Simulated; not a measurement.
# The cost of calculations on CH3BrFGa

CH3BrFGa (SMILES [CH3][Ga]([F])[Br]) has 7 atoms, and is taken here as neutral and with spin multiplicity 1. A run at the CCSD(T)/def2-TZVPP level (200 basis functions) finished in 42 s, on 4 threads of an Intel Xeon Platinum 8581C (Emerald Rapids). Every run below took under a minute.

Neighbour distances: Ga–Br 2.28 Å, Ga–F 1.75 Å, Ga–C 1.94 Å, C–H 1.09 Å. Single points, computed with an electronic-structure code. Hardware for each run: 4 threads of an Intel Xeon Platinum 8581C (Emerald Rapids).

| Method | Basis | Energy (hartree) | Correlation energy (hartree) | HOMO–LUMO gap (eV) | Dipole (D) | Wall time | Notes |
| --- | --- | --- | --- | --- | --- | --- | --- |
| LDA | def2-TZVPP (200 functions) | −4631.33645 | – | 5.23 | – | 0.60 s |  |
| BLYP-D4 | def2-TZVPP (200 functions) | −4639.01366 | – | 5.22 | – | 0.85 s |  |
| B97M-V | def2-TZVPP (200 functions) | −4638.07078 | – | 5.84 | – | 3.2 s |  |
| r²SCAN-D4 | def2-TZVPP (200 functions) | −4638.85123 | – | 5.94 | 3.00 | 1.8 s | also forces |
| HSE06-D4 | def2-TZVPP (200 functions) | −4638.24526 | – | 6.68 | – | 1.6 s |  |
| PBE0-D4 | def2-TZVPP (200 functions) | −4638.24792 | – | 7.45 | – | 1.4 s |  |
| r²SCAN0-D4 | def2-TZVPP (200 functions) | −4638.80732 | – | 7.82 | – | 2.0 s |  |
| B2PLYP | def2-TZVPP (200 functions) | −4638.10352 | – | – | – | 2.3 s | 20 frozen orbitals |
| MP2 | def2-QZVPP (382 functions) | −4636.51997 | −1.52442 | – | – | 9.0 s | 20 frozen orbitals |
| RPA@PBE | def2-TZVPP (200 functions) | −4636.23815 | −1.40819 | – | – | 1.9 s | 20 frozen orbitals |
| CCSD(T) | def2-TZVPP (200 functions) | −4635.86719 | −0.96792 | – | – | 42 s | 20 frozen orbitals |

With matching settings and hardware, B2PLYP/def2-TZVPP took about 0.73 times as long as B97M-V/def2-TZVPP, RPA@PBE/def2-TZVPP about 0.62 times and CCSD(T)/def2-TZVPP about 13 times. A ratio under one can come from fewer iterations or a quieter host. No ratio to B97M-V/def2-TZVPP is drawn for MP2/def2-QZVPP, since the runs differ in settings.

The CCSD(T)/def2-TZVPP run was launched with `dft run in.yaml --threads 4 --pin off --events-out ev --progress --plain --max-ram 10444MiB`.

Each time is the wall time of a single run on a host shared with other jobs, which makes it rough. The program was a development build of December 2026, and later builds may differ in speed. Unless noted, its times include a search for a lower state from other starts. The results hold for the settings shown, and need not be converged.
